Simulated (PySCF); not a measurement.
# Timings for C4H8N2Si2: KT2 and PBE0

C4H8N2Si2 (SMILES C#C[Si]([SiH3])(C#N)NC) has 16 atoms, and is taken here as neutral and with spin multiplicity 1. An NMR calculation at the PBE0/pcSseg-1 level (190 basis functions) needed 56 s in PySCF, on 1 thread of an Arm Neoverse N1.

Neighbour distances include: Si–Si 2.31 Å, Si–N 1.72 Å, Si–C 1.87 to 1.88 Å, C–N 1.15 to 1.45 Å. NMR calculation with field gradients, run with PySCF 2.14.0 (with in-house routines). Settings: pcSseg-1 (190 functions); density fitting. PBE0 took 56 s on 1 thread of an Arm Neoverse N1. Result: mean C shielding 99.3 ppm, mean H shielding 28.94 ppm, HOMO–LUMO gap 6.23 eV.

Neighbour distances include: Si–Si 2.31 Å, Si–N 1.72 Å, Si–C 1.87 to 1.88 Å, C–N 1.15 to 1.45 Å. NMR calculation, run with PySCF 2.14.0 (with in-house routines). Settings: pcSseg-1 (190 functions); density fitting; continuum solvent, acetone. KT2 took 19 s on 1 thread of an AMD EPYC 7B13 (Zen 3). Result: mean C shielding 104.1 ppm, mean H shielding 28.54 ppm, HOMO–LUMO gap 3.83 eV.

Times are wall-clock times, each measured once on a shared host, where other jobs can slow it. Results belong to these settings; their convergence is not shown here.
